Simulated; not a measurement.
# What PBE and B3LYP cost for WH4O2ClF

WH4O2ClF has 9 atoms, and is taken here as neutral and with spin multiplicity 1. A geometry optimisation at the B3LYP/def2-SVP level (112 basis functions) took 90 s, on 2 threads of an Arm Neoverse V1. Every run below took under five minutes.

Neighbour distances at the start include: W–Cl 2.39 Å, W–F 1.85 Å, W–O 1.94 Å, W–H 1.72 Å. Geometry optimisation, computed with an electronic-structure code. Settings: def2-SVP (112 functions); core potential. B3LYP took 90 s on 2 threads of an Arm Neoverse V1. Result: energy −779.80377 hartree, dipole 3.22 D.

Neighbour distances at the start include: W–Cl 2.39 Å, W–F 1.85 Å, W–O 1.94 Å, W–H 1.72 Å. Geometry optimisation, computed with an electronic-structure code. Settings: def2-SVP (112 functions); core potential. PBE took 91 s on 2 threads of an Intel Xeon Platinum 8259CL (Cascade Lake). Result: energy −779.38134 hartree, dipole 3.01 D.

The B3LYP run was launched with `dft run input.yaml --threads 2 --pin off --max-ram 3072MiB --backend cpu --events-out ev --progress --plain --runs-dir out`.

Each time is the wall time of a single run on a host shared with other jobs, which makes it rough. The program was a development build of December 2026, and later builds may differ in speed. Unless noted, its times include a search for a lower state from other starts. Results belong to these settings; their convergence is not shown here.
